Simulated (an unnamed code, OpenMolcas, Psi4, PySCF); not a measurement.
# GaH2O2 at 15 levels of theory: results, times and hardware

GaH2O2 has 5 atoms, and is taken here with a charge of −1 and with spin multiplicity 1. A run at the CCSD(T)/def2-SVPD level (100 basis functions) needed 23 s in the unnamed code, on 1 thread of an Intel Xeon 6975P-C (Granite Rapids).

Neighbour distances: Ga–O 1.79 to 1.80 Å, O–H 0.96 Å. Single points, run with the unnamed code. Settings: def2-SVPD (100 functions). Each one ran with 1 thread of an Intel Xeon 6975P-C (Granite Rapids).

| Method | Energy (hartree) | Correlation energy (hartree) | HOMO–LUMO gap (eV) | Wall time | Notes |
| --- | --- | --- | --- | --- | --- |
| PBE | −2075.79508 | – | 2.82 | 3.6 s |  |
| revPBE | −2076.05213 | – | 2.81 | 3.6 s |  |
| r²SCAN | −2076.15562 | – | 3.29 | 7.5 s |  |
| HF | −2073.83729 | – | 7.35 | 2.0 s |  |
| B3LYP | −2076.29510 | – | 3.84 | 4.5 s |  |
| PBE0 | −2075.82430 | – | 4.13 | 4.5 s |  |
| ωB97M-V | −2076.09345 | – | 7.01 | 26 s |  |
| PBE-QIDH | −2075.42852 | – | – | 6.0 s | 11 frozen orbitals |
| MP2 | −2074.47050 | −0.63321 | – | 2.9 s | 11 frozen orbitals |
| RPA@PBE | −2074.71184 | −0.92248 | – | 6.3 s | 11 frozen orbitals |
| CCSD(T) | −2074.48965 | −0.65236 | – | 23 s | 11 frozen orbitals |

On like hardware and at like settings, PBE-QIDH took about 1.7 times as long as PBE, MP2 about 0.80 times and RPA@PBE about 1.7 times. A ratio under one can come from fewer iterations or a quieter host. No ratio to PBE is drawn for CCSD(T), since the runs differ in settings. The highest filled level lies above zero in at least one run, where the extra charge is then held only by the finite basis. MP2 gives 97 % of the correlation energy of CCSD(T).

The geometry is the same as above. Single points, computed with Psi4 1.11. Settings: def2-SVPD (100 functions).

| Method | Energy (hartree) | Correlation energy (hartree) | HOMO–LUMO gap (eV) | Hardware | Notes |
| --- | --- | --- | --- | --- | --- |
| PBE | −2075.79508 | – | 2.82 | 1 thread, Intel Xeon 6975P-C (Granite Rapids) | also forces |
| r²SCAN | −2076.15555 | – | 3.29 | 1 thread, Intel Xeon 6975P-C (Granite Rapids) |  |
| HF | −2073.83729 | – | 7.35 | 1 thread, Intel Xeon Platinum 8375C (Ice Lake) | also forces |
| B3LYP | −2076.29510 | – | 3.84 | 1 thread, Intel Xeon Platinum 8259CL (Cascade Lake) |  |
| DSD-PBEP86 | −2075.16575 | – | – | 1 thread, Intel Xeon Platinum 8259CL (Cascade Lake) | 11 frozen orbitals; density fitting for correlation |
| MP2 | −2074.47050 | −0.63321 | – | 1 thread, Intel Xeon Platinum 8375C (Ice Lake) | 11 frozen orbitals |
| MP3 | −2074.44906 | −0.61178 | – | 1 thread, Intel Xeon Platinum 8259CL (Cascade Lake) | 11 frozen orbitals |
| CCSD | −2074.46815 | −0.63086 | – | 1 thread, Intel Xeon Platinum 8259CL (Cascade Lake) | 11 frozen orbitals |

The highest filled level lies above zero in at least one run, where the extra charge is then held only by the finite basis. MP2 gives 100 % of the correlation energy of CCSD.

The geometry is the same as above. Single points, computed with PySCF 2.14.0. Settings: def2-SVPD (100 functions). Each one ran with 1 thread of an Intel Xeon at 2.7 GHz.

| Method | Energy (hartree) | Correlation energy (hartree) | HOMO–LUMO gap (eV) | Notes |
| --- | --- | --- | --- | --- |
| PBE | −2075.79508 | – | 2.82 |  |
| r²SCAN | −2076.15562 | – | 3.29 |  |
| PBE0 | −2075.82430 | – | 4.13 |  |
| B2PLYP | −2075.75170 | – | – | 11 frozen orbitals |
| CCSD(T) | −2074.48965 | −0.65236 | – | 11 frozen orbitals |

The highest filled level lies above zero in at least one run, where the extra charge is then held only by the finite basis.

The geometry is the same as above. Single points, run with OpenMolcas 26.06. Settings: def2-SVPD (100 functions). Each run used 1 thread of an Arm Neoverse V1.

| Method | Energy (hartree) | Correlation energy (hartree) | HOMO–LUMO gap (eV) | Notes |
| --- | --- | --- | --- | --- |
| PBE | −2075.79508 | – | 2.82 |  |
| r²SCAN | −2076.15554 | – | 3.29 |  |
| HF | −2073.83729 | – | 7.35 |  |
| B3LYP | −2076.29510 | – | 3.84 |  |
| B2PLYP | −2075.75169 | – | – | 11 frozen orbitals |
| MP2 | −2074.47050 | −0.63321 | – | 11 frozen orbitals |
| CCSD(T) | −2074.48965 | −0.65236 | – | 11 frozen orbitals; Cholesky decomposition |

The highest filled level lies above zero in at least one run, where the extra charge is then held only by the finite basis.

The CCSD(T) (unnamed code) run was launched with `dft run in.yaml --threads 1 --pin off --max-ram 3480MiB --events-out events.jsonl --progress --plain --runs-dir runs`.

Each time is the wall time of a single run on a shared host, where other jobs can slow it. The unnamed code was a development build of December 2026, and later builds may differ in speed. Unless noted, its times include a search for a lower state from other starts. Results belong to these settings; their convergence is not shown here.
